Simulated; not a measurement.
# C5H5N3 at 3 levels of theory: results, times and hardware

C5H5N3 (SMILES C#Cc1[nH]ncc1N) has 13 atoms, and is taken here as neutral and with spin multiplicity 1. A run at the CCSD(T)/def2-SVP level (137 basis functions) finished in 54 s, on 2 threads of an Arm Neoverse V2.

Neighbour distances include: N–N 1.31 Å, C–N 1.33 to 1.38 Å, C–C 1.22 to 1.42 Å, N–H 1.01 Å. Single points, computed with an electronic-structure code. Hardware for each run: 2 threads of an Arm Neoverse V2.
- MP2 (def2-TZVPP, 318 functions; 8 frozen orbitals): 17 s; energy −357.01707 hartree, correlation energy −1.38716 hartree
- CCSD(T) (def2-SVP, 137 functions; 8 frozen orbitals): 54 s; energy −356.44334 hartree, correlation energy −1.21588 hartree

No cost ratio is given, since the runs differ in settings.

Another geometry was used too. Neighbour distances include: N–N 1.32 Å, C–N 1.32 to 1.38 Å, C–C 1.20 to 1.41 Å, N–H 1.01 Å. Single point, computed with an electronic-structure code. Settings: def2-SVP (137 functions); no search from other starts. r²SCAN-D4 took 3.6 s on 2 threads of an Arm Neoverse V2. Result: energy −357.24209 hartree, HOMO–LUMO gap 3.85 eV.

The CCSD(T)/def2-SVP run was launched with `dft run input.yaml --threads 2 --pin off --max-ram 5220MiB --events-out events.jsonl --progress --plain --runs-dir runs`.

Each time is the wall time of a single run on a shared host, where other jobs can slow it. The times of the program are those of a development build of December 2026. Unless noted, its times include a search for a lower state from other starts. Results belong to these settings; their convergence is not shown here.
